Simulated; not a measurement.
# The cost of calculations on AlB3Sb4

The system is a crystal of composition AlB3Sb4. A run at the HSE06 level (8 atoms, 4×4×4 k mesh) needed 3.5 min, on 4 threads of an Arm Neoverse V1. Every run below took under five minutes.

Cell: 8 atoms, space group R3m, edges of 13.098 Å, angles of 16.9°, 20.65 Å³ per atom. Single points with forces, stress and bands on a path, run with an electronic-structure code. Settings: no spin polarisation. Hardware for each run: 4 threads of an Arm Neoverse V1.

| Method | Basis | k mesh | Gap (eV) | Pressure (GPa) | Largest force (eV/Å) | Wall time | Notes |
| --- | --- | --- | --- | --- | --- | --- | --- |
| PBE | PAW, 420 eV | 8×8×8 | none | 1.2 | 0.163 | 26 s | also fields on a grid |
| r²SCAN | PAW, 500 eV | 8×8×8 | none | 0.0 | 0.001 | 39 s | also fields on a grid |
| HSE06 | PAW, 420 eV | 4×4×4 | 0.09 | −0.8 | 0.229 | 3.5 min |  |

No ratio to PBE is drawn for r²SCAN or HSE06, since the runs differ in settings.

Starting cell: 8 atoms, space group R3m, edges of 13.174 Å, angles of 16.8°, 20.94 Å³ per atom. Relaxation of cell and atoms, run with an electronic-structure code. Settings: plane waves to 500 eV with PAW; an 8×8×8 k mesh; no spin polarisation. r²SCAN took 1.9 min on 4 threads of an Arm Neoverse V1. Result: relaxed volume 20.65 Å³/atom, no gap.

The HSE06 run was launched with `dft run input.yaml --threads 4 --pin off --max-ram 6451MiB --backend cpu --events-out ev --progress --plain --runs-dir out`.

Each time is the wall time of a single run on a shared host, where other jobs can slow it. The program was a development build of December 2026, and later builds may differ in speed. Gaps are read on the k mesh, which can miss the band edges. Results belong to these settings; their convergence is not shown here.
